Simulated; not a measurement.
# C2H8AlGa: results and run times by method

C2H8AlGa (SMILES [CH3][AlH][CH2][GaH2]) has 12 atoms, and is taken here as neutral and with spin multiplicity 1. A run at the CCSD(T)/def2-TZVPP level (264 basis functions) took 6.5 s, on one NVIDIA H100 GPU and 2 threads of an AMD EPYC 7R13 (Zen 3). Every run below took under a minute.

Neighbour distances include: Ga–C 1.95 Å, Al–C 1.95 Å, Ga–H 1.57 Å, Al–H 1.59 Å. Single points, computed with an electronic-structure code.

| Method | Basis | Energy (hartree) | Correlation energy (hartree) | HOMO–LUMO gap (eV) | Dipole (D) | Wall time | Hardware | Notes |
| --- | --- | --- | --- | --- | --- | --- | --- | --- |
| BLYP-D4 | def2-TZVPP (264 functions) | −2248.36765 | – | 3.97 | – | 3.1 s | 2 threads, AMD EPYC 7R13 (Zen 3) |  |
| revPBE-D4 | def2-TZVPP (264 functions) | −2248.13706 | – | 4.11 | – | 3.0 s | 2 threads, AMD EPYC 7R13 (Zen 3) |  |
| B97M-V | def2-TZVPP (264 functions) | −2247.91851 | – | 4.42 | – | 12 s | 2 threads, AMD EPYC 7R13 (Zen 3) |  |
| r²SCAN-D4 | def2-TZVPP (264 functions) | −2248.24603 | – | 4.55 | 1.12 | 7.0 s | 2 threads, AMD EPYC 7R13 (Zen 3) | also forces |
| CAM-B3LYP-D4 | def2-TZVPP (264 functions) | −2248.41552 | – | 8.15 | – | 6.0 s | 2 threads, AMD EPYC 7R13 (Zen 3) |  |
| HSE06-D4 | def2-TZVPP (264 functions) | −2247.85574 | – | 5.21 | – | 5.5 s | 2 threads, AMD EPYC 7R13 (Zen 3) |  |
| PBE0-D4 | def2-TZVPP (264 functions) | −2247.86856 | – | 5.97 | – | 4.8 s | 2 threads, AMD EPYC 7R13 (Zen 3) |  |
| PBE-QIDH | def2-TZVPP (264 functions) | −2247.42670 | – | – | – | 8.5 s | 2 threads, AMD EPYC 7R13 (Zen 3) | 16 frozen orbitals |
| MP2 | def2-QZVPP (513 functions) | −2246.58702 | −0.94973 | – | – | 6.5 s | 1 × NVIDIA H100 + 2 threads, AMD EPYC 7R13 (Zen 3) | 16 frozen orbitals |
| RPA@PBE | def2-TZVPP (264 functions) | −2246.68096 | −1.15683 | – | – | 8.5 s | 2 threads, AMD EPYC 7R13 (Zen 3) | 16 frozen orbitals |
| CCSD(T) | def2-TZVPP (264 functions) | −2246.32893 | −0.74327 | – | – | 6.5 s | 1 × NVIDIA H100 + 2 threads, AMD EPYC 7R13 (Zen 3) | 16 frozen orbitals |

At the same numerical settings on the same kind of machine, PBE0-D4/def2-TZVPP took about 1.5 times as long as BLYP-D4/def2-TZVPP, PBE-QIDH/def2-TZVPP about 2.7 times and RPA@PBE/def2-TZVPP about 2.7 times. No ratio to BLYP-D4/def2-TZVPP is drawn for r²SCAN-D4/def2-TZVPP, MP2/def2-QZVPP or CCSD(T)/def2-TZVPP, since the runs differ in hardware or settings.

The CCSD(T)/def2-TZVPP run was launched with `dft run in.yaml --threads 2 --pin off --events-out ev --progress --plain --max-ram 32768MiB --backend cuda --devices 0, --max-vram 18GiB`.

Each time is the wall time of a single run on a shared host, where other jobs can slow it. Other jobs may have used the GPU too. The times of the program are those of a development build of December 2026. Unless noted, its times include a search for a lower state from other starts. The results hold for the settings shown, and need not be converged.
